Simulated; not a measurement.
# Timings for Ti7C7: PBEsol and r²SCAN

The system is a slab of composition Ti7C7. A run at the r²SCAN level (14 atoms, 10×10×1 k mesh) finished in 27 s, on 4 threads of an Intel Xeon at 2.3 GHz.

Cell: 14 atoms, edges of 3.036, 3.036 and 28.949 Å, angles of 90°. Single points with forces, run with an electronic-structure code. Settings: no spin polarisation. Each run used 4 threads of an Intel Xeon at 2.3 GHz.
- PBEsol (plane waves to 420 eV with PAW (an earlier set); 4×4×1 mesh): 4.9 s; no gap, largest force 0.295 eV/Å
- r²SCAN (plane waves to 500 eV with PAW (an earlier set); 10×10×1 mesh): 27 s; no gap, largest force 0.274 eV/Å

No cost ratio is given, since the runs differ in settings.

Another structure of this composition, at the start: 14 atoms, edges of 3.060, 3.060 and 27.983 Å, angles of 90°. Relaxation of the atoms, run with an electronic-structure code. Further output: fields on a grid. Settings: plane waves to 500 eV with PAW; an 11×11×1 k mesh; no spin polarisation. r²SCAN took 5.2 min on 2 threads of an Intel Xeon at 2.7 GHz. Result: no gap.

The r²SCAN (single point) run was launched with `dft run input.yaml --threads 4 --pin off --max-ram 6144MiB --backend cpu --events-out ev --progress --plain --runs-dir out`.

Each time is the wall time of a single run on a host shared with other jobs, which makes it rough. The program was a development build of December 2026, and later builds may differ in speed. The 4×4×1 mesh is coarse, and a denser one would cost more. Results belong to these settings; their convergence is not shown here.
